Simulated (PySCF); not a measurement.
# How long does PBE0 take for C4H10F2SSi?

C4H10F2SSi (SMILES CCSC(C)[SiH](F)F) has 18 atoms, and is taken here as neutral and with spin multiplicity 1. An NMR calculation at the PBE0/pcSseg-1 level (200 basis functions) finished in 43 s in PySCF, on 1 thread of an AMD EPYC 7R43 (Zen 3). Every run below took under five minutes.

Neighbour distances include: Si–F 1.60 Å, C–S 1.83 to 1.84 Å, Si–C 1.90 Å, C–C 1.52 to 1.53 Å. NMR calculation, run with PySCF 2.14.0 (with in-house routines). Settings: pcSseg-1 (200 functions); density fitting; continuum solvent, cyclohexane. CAM-B3LYP took 74 s on 1 thread of an Arm Neoverse N1. Result: mean C shielding 160.5 ppm, mean H shielding 29.74 ppm, HOMO–LUMO gap 9.45 eV.

Another geometry was used too. Neighbour distances include: Si–F 1.60 Å, C–S 1.83 to 1.84 Å, Si–C 1.90 Å, C–C 1.52 Å. NMR calculation with field gradients, run with PySCF 2.14.0 (with in-house routines). Settings: pcSseg-1 (200 functions); density fitting. PBE0 took 43 s on 1 thread of an AMD EPYC 7R43 (Zen 3). Result: mean C shielding 162.9 ppm, mean H shielding 29.67 ppm, HOMO–LUMO gap 6.95 eV.

Each time is the wall time of a single run on a shared host, where other jobs can slow it. The results hold for the settings shown, and need not be converged.
